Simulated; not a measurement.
# Timings for CeN6H18: PBE, PBE0 and more

CeN6H18 has 25 atoms, and is taken here with a charge of +4 and with spin multiplicity 3, which need not be its ground state. A run at the PBE0-D4/def2-TZVP level (387 basis functions) needed 4.3 min, on 4 threads of an Arm Neoverse V2. Every run below took under five minutes.

Neighbour distances: Ce–N 2.64 Å, N–H 1.04 Å. Single points, computed with an electronic-structure code. Settings: def2-TZVP (387 functions); unrestricted; no search from other starts; core potential. Hardware for each run: 4 threads of an Arm Neoverse V2.

| Method | Energy (hartree) | Wall time | Notes |
| --- | --- | --- | --- |
| PBE-D4 | −812.54376 | 45 s | started from an earlier run |
| CAM-B3LYP-D4 | −812.77256 | 1.8 min | started from an earlier run |
| PBE0-D4 | −812.53320 | 4.3 min |  |

No ratio to PBE-D4 is drawn for CAM-B3LYP-D4 or PBE0-D4, because of different settings or a start from an earlier run.

The PBE0-D4 run was launched with `dft run in.yaml --threads 4 --pin off --events-out ev --progress --plain --max-ram 6963MiB`.

Times are wall-clock times, each measured once on a shared host, where other jobs can slow it. The program was a development build of December 2026, and later builds may differ in speed. The results hold for the settings shown, and need not be converged.
